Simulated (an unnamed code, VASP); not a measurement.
# Timings for Ti20: r²SCAN

The system is a slab of composition Ti20. A run at the r²SCAN+rVV10 level (20 atoms, 9×9×1 k mesh) finished in 8.6 s in the unnamed code, on one NVIDIA H100 GPU and 2 threads of an AMD EPYC 7R13 (Zen 3).

Cell: 20 atoms, edges of 5.713, 5.713 and 29.536 Å, angles of 90°, 90° and 120°. Single point with forces, computed with the unnamed code. Settings: plane waves to 500 eV with PAW (an earlier set); a 9×9×1 k mesh; no spin polarisation. r²SCAN+rVV10 took 8.6 s on one NVIDIA H100 GPU and 2 threads of an AMD EPYC 7R13 (Zen 3). Result: no gap, largest force 0.400 eV/Å.

Another structure of this composition: 20 atoms, edges of 5.772, 5.772 and 26.514 Å, angles of 90°, 90° and 120°. Single point with forces, stress and fields on a grid, computed with VASP 6.6.1. Settings: plane waves to 400 eV with PAW (Ti_sv); a 6×6×1 k mesh; no spin polarisation; PBE-D3(BJ). Result: no gap, largest force 0.492 eV/Å.

Each time is the wall time of a single run on a host shared with other jobs, which makes it rough. Other jobs may have used the GPU too. The unnamed code was a development build of December 2026, and later builds may differ in speed. Results belong to these settings; their convergence is not shown here.
